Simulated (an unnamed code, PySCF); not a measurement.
Timings for C3H5F3: BLYP, CCSD(T) and more

C3H5F3 (SMILES FCC(F)CF) has 11 atoms, and is taken here as neutral and with spin multiplicity 1. A run at the CCSD(T)/def2-TZVPP level (256 basis functions) finished in 4.0 min in the unnamed code, on 4 threads of an Arm Neoverse V2. Every run below took under five minutes.

Neighbour distances: C–F 1.38 Å, C–C 1.51 Å, C–H 1.09 to 1.10 Å. Single points, computed with the unnamed code. Hardware for each run: 4 threads of an Arm Neoverse V2.

Method      Basis                       Energy (hartree)  Correlation energy (hartree)  HOMO–LUMO gap (eV)  Dipole (D)  Wall time  Notes
BLYP-D4     def2-TZVPP (256 functions)  −416.95222        –                             7.84                –           1.6 s
revPBE-D4   def2-TZVPP (256 functions)  −416.90242        –                             7.91                –           1.6 s
B97M-V      def2-TZVPP (256 functions)  −416.91279        –                             8.68                –           7.5 s
r²SCAN-D4   def2-TZVPP (256 functions)  −416.82743        –                             8.95                2.66        4.0 s      also forces
HSE06-D4    def2-TZVPP (256 functions)  −416.58001        –                             9.75                –           2.4 s
PBE0-D4     def2-TZVPP (256 functions)  −416.59930        –                             10.53               –           2.2 s
r²SCAN0-D4  def2-TZVPP (256 functions)  −416.77671        –                             11.30               –           3.5 s
B2PLYP      def2-TZVPP (256 functions)  −416.75378        –                             –                   –           4.4 s      6 frozen orbitals
MP2         def2-QZVPP (492 functions)  −416.36874        −1.35528                      –                   –           24 s       6 frozen orbitals
RPA@PBE     def2-TZVPP (256 functions)  −416.86948        −1.94388                      –                   –           5.5 s      6 frozen orbitals
CCSD(T)     def2-TZVPP (256 functions)  −416.31678        −1.32158                      –                   –           4.0 min    6 frozen orbitals

With matching settings and hardware, B2PLYP/def2-TZVPP took about 2.7 times as long as BLYP-D4/def2-TZVPP, RPA@PBE/def2-TZVPP about 3.3 times and CCSD(T)/def2-TZVPP about 150 times. No ratio to BLYP-D4/def2-TZVPP is drawn for r²SCAN-D4/def2-TZVPP or MP2/def2-QZVPP, since the runs differ in settings.

Another geometry was used too. Neighbour distances: C–F 1.37 Å, C–C 1.51 to 1.52 Å, C–H 1.10 to 1.11 Å. NMR calculation, computed with PySCF 2.14.0 (with in-house routines). Settings: pcSseg-2 (286 functions); density fitting; PBE0. Result: mean C shielding 98.6 ppm, mean H shielding 26.71 ppm, HOMO–LUMO gap 10.13 eV.

The CCSD(T)/def2-TZVPP run was launched with:
    dft run in.yaml --threads 4 --pin off --events-out ev --progress --plain --max-ram 10444MiB

Each time is the wall time of a single run on a host shared with other jobs, which makes it rough. The times of the unnamed code are those of a development build of December 2026. Unless noted, its times include a search for a lower state from other starts. The results hold for the settings shown, and need not be converged.
